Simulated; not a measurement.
# C4H6F3NSi at 2 levels of theory: results, times and hardware

C4H6F3NSi (SMILES C=NCC([SiH2]F)=C(F)F) has 15 atoms, and is taken here as neutral and with spin multiplicity 3, which need not be its ground state. A run at the PBE0/def2-SVPD level (241 basis functions) finished in 23 s, on 4 threads of an Arm Neoverse V1.

Neighbour distances include: Si–F 1.64 Å, Si–C 1.88 Å, C–F 1.33 Å, C–N 1.27 to 1.45 Å. Single point, computed with an electronic-structure code. Settings: def2-SVPD (241 functions); unrestricted. PBE0 took 23 s on 4 threads of an Arm Neoverse V1. Result: energy −798.56547 hartree.

Another geometry was used too. Neighbour distances include: Si–F 1.61 Å, Si–C 1.89 Å, C–F 1.33 to 1.34 Å, C–N 1.25 to 1.43 Å. Single point, run with an electronic-structure code. Settings: def2-SVP (160 functions); unrestricted; no search from other starts. r²SCAN-D4 took 6.0 s on 4 threads of an Arm Neoverse V1. Result: energy −798.90556 hartree.

The PBE0/def2-SVPD run was launched with `dft run input.yaml --threads 4 --pin off --max-ram 7830MiB --events-out events.jsonl --progress --plain --runs-dir runs`.

Times are wall-clock times, each measured once on a host shared with other jobs, which makes it rough. The times of the program are those of a development build of December 2026. Unless noted, its times include a search for a lower state from other starts. The results hold for the settings shown, and need not be converged.
